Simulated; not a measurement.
# Timings for C3H6GeO2: r²SCAN, CCSD(T) and more

C3H6GeO2 (SMILES O=CC1O[CH]1[GeH3]) has 12 atoms, and is taken here as neutral and with spin multiplicity 1. A run at the CCSD(T)/def2-SVP level (132 basis functions) needed 42 s, on 2 threads of an Arm Neoverse V2.

Neighbour distances include: Ge–C 1.98 Å, C–O 1.20 to 1.42 Å, C–C 1.49 to 1.50 Å, Ge–H 1.54 Å. Single points, run with an electronic-structure code. Each run used 2 threads of an Arm Neoverse V2.
- MP2 (def2-TZVPP, 287 functions; 14 frozen orbitals): 12 s; energy −2343.42525 hartree, correlation energy −1.20658 hartree
- CCSD(T) (def2-SVP, 132 functions; 14 frozen orbitals): 42 s; energy −2342.70334 hartree, correlation energy −1.06394 hartree

No ratio is drawn from the two times, since the runs differ in settings.

Another geometry was used too. Neighbour distances include: Ge–C 1.97 Å, C–O 1.20 to 1.40 Å, C–C 1.48 Å, Ge–H 1.49 Å. Single point, computed with an electronic-structure code. Settings: def2-SVP (132 functions); no search from other starts. r²SCAN-D4 took 3.3 s on 2 threads of an Arm Neoverse V2. Result: energy −2344.68771 hartree, HOMO–LUMO gap 4.22 eV.

The CCSD(T)/def2-SVP run was launched with `dft run input.yaml --threads 2 --pin off --max-ram 5220MiB --events-out events.jsonl --progress --plain --runs-dir runs`.

Times are wall-clock times, each measured once on a shared host, where other jobs can slow it. The program was a development build of December 2026, and later builds may differ in speed. Unless noted, its times include a search for a lower state from other starts. Results belong to these settings; their convergence is not shown here.
